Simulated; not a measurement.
# C2H6FSb at 3 levels of theory: results, times and hardware

C2H6FSb has 10 atoms, and is taken here with a charge of +1 and with spin multiplicity 2. A run at the PBE0-D4/def2-TZVP level (179 basis functions) took 3.4 s, on 4 threads of an Arm Neoverse V1, building on an earlier run. Every run below took under ten seconds.

Neighbour distances: Sb–F 1.96 Å, C–Sb 2.17 Å, C–H 1.10 Å. Single points, computed with an electronic-structure code. Settings: def2-TZVP (179 functions); unrestricted; no search from other starts; core potential; started from an earlier run. Each one ran with 4 threads of an Arm Neoverse V1.
- PBE-D4: 2.4 s; energy −419.48819 hartree
- r²SCAN-D4: 6.0 s; energy −419.69608 hartree
- PBE0-D4: 3.4 s; energy −419.50288 hartree

No ratio to PBE-D4 is drawn for r²SCAN-D4 or PBE0-D4, because of a start from an earlier run.

The PBE0-D4 run was launched with `dft run in.yaml --threads 4 --pin off --events-out ev --progress --plain --max-ram 3916MiB`.

Times are wall-clock times, each measured once on a shared host, where other jobs can slow it. The times of the program are those of a development build of December 2026. The results hold for the settings shown, and need not be converged.
